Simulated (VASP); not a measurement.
# CdSi4O: results and run times by method

The system is a crystal of composition CdSi4O. A run at the r²SCAN level (6 atoms, 5×5×5 k mesh) took 4.1 min in VASP, with 1 MPI rank on an Intel Xeon 6975P-C (Granite Rapids).

Cell: 6 atoms, space group F-43m, edges of 5.094 Å, angles of 60°, 15.57 Å³ per atom. Single points with forces and stress, run with VASP 6.6.1. Settings: plane waves to 520 eV with PAW (Cd, O, Si); a 5×5×5 k mesh; no spin polarisation. Hardware for each run: 1 MPI rank on an Intel Xeon 6975P-C (Granite Rapids).

| Method | Gap (eV) | Pressure (GPa) | Largest force (eV/Å) | Wall time | Notes |
| --- | --- | --- | --- | --- | --- |
| PBE | none | 0.0 | 0.063 | 14 s |  |
| TPSS | none | −3.0 | 0.090 | 4.5 min | also bands on a path |
| r²SCAN | none | −2.4 | 0.127 | 4.1 min | also bands on a path |

No ratio to PBE is drawn for TPSS or r²SCAN, since the runs differ in settings.

The r²SCAN run was launched with `mpirun -np 1 vasp_std > vasp.out`.

Times are wall-clock times, each measured once on a shared host, where other jobs can slow it. The results hold for the settings shown, and need not be converged.
